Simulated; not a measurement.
What MP2 and CCSD(T) cost for AlBSiHO

AlBSiHO (SMILES [O][B]1[AlH][Si]1) has 5 atoms, and is taken here as neutral and with spin multiplicity 2. A run at the CCSD(T)/def2-SVP level (69 basis functions) finished in 6.6 s, on 1 thread of an Intel Xeon at 2.7 GHz. Every run below took under a minute.

Neighbour distances include: Al–Si 2.35 Å, B–Si 2.01 Å, Al–B 2.32 Å, B–O 1.23 Å. Single points, computed with an electronic-structure code. Settings: unrestricted. Hardware for each run: 1 thread of an Intel Xeon at 2.7 GHz.

Method   Basis                       Energy (hartree)  Correlation energy (hartree)  Wall time  Notes
MP2      def2-TZVPP (160 functions)  −631.50077        −0.49065                      11 s       12 frozen orbitals
CCSD(T)  def2-SVP (69 functions)     −631.14807        −0.44390                      6.6 s      12 frozen orbitals

No ratio is drawn from the two times, since the runs differ in settings.

The CCSD(T)/def2-SVP run was launched with:
    dft run input.yaml --threads 1 --pin off --max-ram 2610MiB --events-out events.jsonl --progress --plain --runs-dir runs

Times are wall-clock times, each measured once on a shared host, where other jobs can slow it. The times of the program are those of a development build of December 2026. Unless noted, its times include a search for a lower state from other starts. Results belong to these settings; their convergence is not shown here.
